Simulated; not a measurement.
# GaSnNH2 at 2 levels of theory: results, times and hardware

GaSnNH2 has 5 atoms, and is taken here as neutral and with spin multiplicity 1. A run at the r²SCAN-D4/def2-SVP level (82 basis functions) finished in 2.8 s, on 1 thread of an Arm Neoverse V2. Every run below took under ten seconds.

Neighbour distances: Sn–N 2.04 Å, Ga–N 1.95 Å, Sn–H 1.84 Å, N–H 1.02 Å. Single points, computed with an electronic-structure code. Each one ran with 1 thread of an Arm Neoverse V2.

| Method | Basis | Energy (hartree) | HOMO–LUMO gap (eV) | Wall time | Notes |
| --- | --- | --- | --- | --- | --- |
| r²SCAN-D4 | def2-SVP (82 functions) | −2194.86527 | 2.67 | 2.8 s | no search from other starts; core potential |
| HF | STO-3G (52 functions) | −7919.01440 | – | 4.8 s |  |

No cost ratio is given, since the runs differ in settings.

The r²SCAN-D4/def2-SVP run was launched with `dft run input.yaml --threads 1 --pin off --max-ram 2610MiB --events-out events.jsonl --progress --plain --runs-dir runs`.

Each time is the wall time of a single run on a shared host, where other jobs can slow it. The times of the program are those of a development build of December 2026. Unless noted, its times include a search for a lower state from other starts. The results hold for the settings shown, and need not be converged.
